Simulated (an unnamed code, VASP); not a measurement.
# How long does HSE06 take for RbBiO3?

The system is a crystal of composition RbBiO3. A run at the HSE06 level (5 atoms, 4×4×4 k mesh) needed 15 s in the unnamed code, on 4 threads of an Arm Neoverse V1.

Cell: 5 atoms, space group Pm-3m, edges of 4.245 Å, angles of 90°, 15.30 Å³ per atom. Single points with forces and stress, computed with the unnamed code. Settings: plane waves to 420 eV with PAW; a 4×4×4 k mesh; no spin polarisation. Hardware for each run: 4 threads of an Arm Neoverse V1.

| Method | Gap (eV) | Pressure (GPa) | Wall time |
| --- | --- | --- | --- |
| PBE | none | 5.4 | 0.62 s |
| HSE06 | none | −3.2 | 15 s |

No cost ratio is given, because of a very short run.

Starting cell: 5 atoms, space group Pm-3m, edges of 4.255 Å, angles of 90°, 15.40 Å³ per atom. Relaxation of cell and atoms, run with VASP 6.6.1. Settings: plane waves to 660 eV with PAW (Bi_d, O, Rb_sv); a 6×6×6 k mesh; no spin polarisation; r²SCAN+rVV10. Result: relaxed volume 15.22 Å³/atom, no gap.

The HSE06 run was launched with `dft run input.yaml --threads 4 --pin off --max-ram 4608MiB --backend cpu --events-out ev --progress --plain --runs-dir out`.

Each time is the wall time of a single run on a host shared with other jobs, which makes it rough. The unnamed code was a development build of December 2026, and later builds may differ in speed. Results belong to these settings; their convergence is not shown here.
